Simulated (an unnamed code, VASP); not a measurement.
# ZrS2 at 7 levels of theory: results, times and hardware

The system is a crystal of composition ZrS2. A run at the G₀W₀@PBE level (3 atoms, 6×6×6 k mesh) took 4.6 min in the unnamed code, on one NVIDIA H100 GPU and 2 threads of an AMD EPYC 7R13 (Zen 3).

Cell: 3 atoms, space group R3m, edges of 6.507 Å, angles of 31.8°, 22.64 Å³ per atom. Single points, computed with the unnamed code. Settings: no spin polarisation.

| Method | Basis | k mesh | Gap (eV) | Pressure (GPa) | Largest force (eV/Å) | Correlation energy (eV/atom) | Wall time | Hardware | Notes |
| --- | --- | --- | --- | --- | --- | --- | --- | --- | --- |
| PBE | PAW, 420 eV | 6×6×6 | 0.21 | 1.4 | 0.049 | – | 1.3 s | 4 threads, Arm Neoverse V1 | also forces and stress |
| r²SCAN | PAW, 500 eV | 6×6×6 | 0.48 | 0.9 | 0.047 | – | 6.1 s | 4 threads, Arm Neoverse N1 | also forces, stress and fields on a grid |
| HSE06 | PAW, 420 eV | 6×6×6 | 0.97 | 0.0 | 0.248 | – | 1.9 min | 4 threads, Arm Neoverse V1 | also forces, stress and bands on a path |
| RPA@PBE | norm-conserving potentials, 898 eV | 4×4×4 | – | – | – | −13.701 | 12 min | 1 × NVIDIA H100 + 2 threads, AMD EPYC 7R13 (Zen 3) | response to 253 eV, extrapolated |
| G₀W₀@HSE06 | PAW, 420 eV | 6×6×6 | 1.35 | – | – | – | 4.1 min | 1 × NVIDIA H100 + 2 threads, AMD EPYC 7R13 (Zen 3) | 372 empty bands; screening to 180 eV; contour deformation |
| G₀W₀@PBE | PAW, 420 eV | 6×6×6 | 1.08 | – | – | – | 4.6 min | 1 × NVIDIA H100 + 2 threads, AMD EPYC 7R13 (Zen 3) | 722 empty bands; screening to 260 eV; contour deformation |
| G₀W₀@PBE0 | PAW, 420 eV | 6×6×6 | 1.54 | – | – | – | 4.8 min | 1 × NVIDIA H100 + 2 threads, AMD EPYC 7R13 (Zen 3) | 372 empty bands; screening to 180 eV; contour deformation |

No ratio to PBE is drawn for the higher levels, since the runs differ in hardware or settings. The gap is 0.76 eV wider with HSE06 than with PBE. The 1.35 eV of G₀W₀@HSE06 is a quasiparticle gap; its starting point has 0.97 eV.

The cell is the same as above. Single points with forces and stress, computed with VASP 6.6.1. Settings: no spin polarisation.

| Method | Basis | k mesh | Gap (eV) | Pressure (GPa) | Largest force (eV/Å) | Hardware | Notes |
| --- | --- | --- | --- | --- | --- | --- | --- |
| PBE | PAW (S, Zr_sv), 500 eV | 4×4×4 | 0.28 | 1.3 | 0.008 | 1 MPI rank, Intel Xeon Platinum 8259CL (Cascade Lake) |  |
| r²SCAN | PAW (S, Zr_sv), 550 eV | 6×6×6 | 0.49 | 0.8 | 0.054 | 1 MPI rank, Intel Xeon Platinum 8259CL (Cascade Lake) | also fields on a grid |
| HSE06 | PAW (S, Zr_sv), 400 eV | 4×4×4 | 0.99 | −0.2 | 0.289 | 1 MPI rank, Intel Xeon Platinum 8375C (Ice Lake) |  |

Each step of the HSE06 (VASP) run was launched with `mpirun -np 1 vasp_std > vasp.out`.

Times are wall-clock times, each measured once on a shared host, where other jobs can slow it. Other jobs may have used the GPU too. The unnamed code was a development build of December 2026, and later builds may differ in speed. Gaps are read on the k mesh, which can miss the band edges. The results hold for the settings shown, and need not be converged.
